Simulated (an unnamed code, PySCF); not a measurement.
# What CCSD(T) cost for C6H5F3

C6H5F3 (SMILES C#CC=C(C)C(F)(F)F) has 14 atoms, and is taken here as neutral and with spin multiplicity 1. A run at the CCSD(T)/def2-SVP level (151 basis functions) needed 57 s in the unnamed code, on 4 threads of an Arm Neoverse V1.

Neighbour distances: C–F 1.33 to 1.34 Å, C–C 1.21 to 1.50 Å, C–H 1.07 to 1.10 Å. NMR calculations, run with PySCF 2.14.0 (with in-house routines). Settings: pcSseg-1 (178 functions); density fitting. Each one ran with 1 thread of an Intel Xeon at 2.5 GHz.
- KT3: mean C shielding 90.8 ppm, mean H shielding 28.10 ppm, HOMO–LUMO gap 4.03 eV
- ωB97X-D (continuum solvent, chloroform; also field gradients): mean C shielding 85.4 ppm, mean H shielding 27.98 ppm, HOMO–LUMO gap 9.48 eV

Another geometry was used too. Neighbour distances: C–F 1.35 to 1.36 Å, C–C 1.23 to 1.51 Å, C–H 1.08 to 1.11 Å. Single points, run with the unnamed code. Each one ran with 4 threads of an Arm Neoverse V1.
- MP2 (def2-TZVPP, 349 functions; 9 frozen orbitals): 14 s; energy −530.27181 hartree, correlation energy −1.69198 hartree
- CCSD(T) (def2-SVP, 151 functions; 9 frozen orbitals): 57 s; energy −529.37829 hartree, correlation energy −1.42593 hartree

No cost ratio is given, since the runs differ in settings.

Another geometry was used too. Neighbour distances: C–F 1.34 to 1.35 Å, C–C 1.20 to 1.50 Å, C–H 1.05 to 1.09 Å. Single point, computed with the unnamed code. Settings: def2-SVP (151 functions); no search from other starts. r²SCAN-D4 took 1.9 s on 4 threads of an Arm Neoverse V1. Result: energy −530.44216 hartree.

The CCSD(T)/def2-SVP run was launched with `dft run input.yaml --threads 4 --pin off --max-ram 7830MiB --events-out events.jsonl --progress --plain --runs-dir runs`.

Each time is the wall time of a single run on a host shared with other jobs, which makes it rough. The times of the unnamed code are those of a development build of December 2026. Unless noted, its times include a search for a lower state from other starts. The results hold for the settings shown, and need not be converged.
